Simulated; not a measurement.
# The cost of calculations on GaAsH3F3

GaAsH3F3 (SMILES [F][Ga-]([F])([F])[AsH3+]) has 8 atoms, and is taken here as neutral and with spin multiplicity 3, which need not be its ground state. A run at the RPA@HF/def2-SVP level (121 basis functions) finished in 18 s, on 4 threads of an Arm Neoverse V2. Every run below took under five minutes.

Neighbour distances: Ga–As 2.58 Å, Ga–F 1.75 Å, As–H 1.50 Å. Single points, run with an electronic-structure code. Settings: unrestricted. Each one ran with 4 threads of an Arm Neoverse V2.

| Method | Basis | Energy (hartree) | Correlation energy (hartree) | Dipole (D) | Wall time | Notes |
| --- | --- | --- | --- | --- | --- | --- |
| revPBE-D3(BJ) | pcseg-2 (218 functions) | −4461.76210 | – | 4.44 | 69 s | also forces |
| B97 | def2-mTZVPP (159 functions) | −4461.76424 | – | 4.06 | 2.7 min | also forces |
| RPA@HF | def2-SVP (121 functions) | −4457.45242 | −0.83201 | – | 18 s | 31 frozen orbitals |

No ratio to revPBE-D3(BJ)/pcseg-2 is drawn for B97/def2-mTZVPP or RPA@HF/def2-SVP, since the runs differ in settings.

The RPA@HF/def2-SVP run was launched with `dft run in.yaml --threads 4 --pin off --events-out ev --progress --plain --max-ram 10444MiB`.

Times are wall-clock times, each measured once on a shared host, where other jobs can slow it. The times of the program are those of a development build of December 2026. Unless noted, its times include a search for a lower state from other starts. Results belong to these settings; their convergence is not shown here.
